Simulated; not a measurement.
# What PBE and CCSD(T) cost for AsHSe

AsHSe has 3 atoms, and is taken here as neutral and with spin multiplicity 3, which need not be its ground state. A run at the CCSD(T)/def2-QZVPP level (208 basis functions) took 11 min, on 1 thread of an Arm Neoverse V2.

Neighbour distances: As–Se 2.18 Å, As–H 1.54 Å. Single points, run with an electronic-structure code.

| Method | Basis | Energy (hartree) | Correlation energy (hartree) | Wall time | Hardware | Notes |
| --- | --- | --- | --- | --- | --- | --- |
| BLYP | def2-QZVPP (208 functions) | −4638.19316 | – | 9.0 s | 1 thread, Arm Neoverse V2 | unrestricted |
| PBE | def2-QZVPP (208 functions) | −4637.40757 | – | 16 s | 1 thread, Arm Neoverse V2 | unrestricted |
| B97M-V | def2-QZVPP (208 functions) | −4637.23919 | – | 52 s | 1 thread, Arm Neoverse V2 | unrestricted |
| r²SCAN | def2-QZVPP (208 functions) | −4638.07823 | – | 31 s | 1 thread, Arm Neoverse V2 | unrestricted |
| HF | def2-QZVPP (208 functions) | −4634.71076 | – | 39 s | 1 thread, Arm Neoverse V2 | unrestricted |
| B3LYP | def2-QZVPP (208 functions) | −4638.17750 | – | 14 s | 1 thread, Arm Neoverse V2 | unrestricted |
| PBE0 | def2-QZVPP (208 functions) | −4637.54110 | – | 14 s | 1 thread, Arm Neoverse V2 | unrestricted |
| ωB97M-V | def2-QZVPP (208 functions) | −4637.82867 | – | 52 s | 1 thread, Arm Neoverse V2 | unrestricted |
| B2PLYP | def2-QZVPP (208 functions) | −4637.26928 | – | 24 s | 1 thread, Arm Neoverse V2 | 28 frozen orbitals; unrestricted |
| CCSD(T) | def2-TZVPP (110 functions) | −4634.90913 | −0.30065 | 6.5 s | 1 × NVIDIA H100 + 2 threads, AMD EPYC 7R13 (Zen 3) | 28 frozen orbitals; restricted open-shell |
| CCSD(T) | def2-QZVPP (208 functions) | −4635.02305 | −0.32155 | 11 min | 1 thread, Arm Neoverse V2 | 28 frozen orbitals; restricted open-shell |

No ratio to PBE/def2-QZVPP is drawn for the higher levels, because of different hardware or settings or searches for a lower state.

The CCSD(T)/def2-QZVPP run was launched with `dft run in.yaml --threads 1 --pin off --events-out ev --progress --plain --max-ram 2393MiB`.

Each time is the wall time of a single run on a shared host, where other jobs can slow it. Other jobs may have used the GPU too. The program was a development build of December 2026, and later builds may differ in speed. Unless noted, its times include a search for a lower state from other starts. The results hold for the settings shown, and need not be converged.
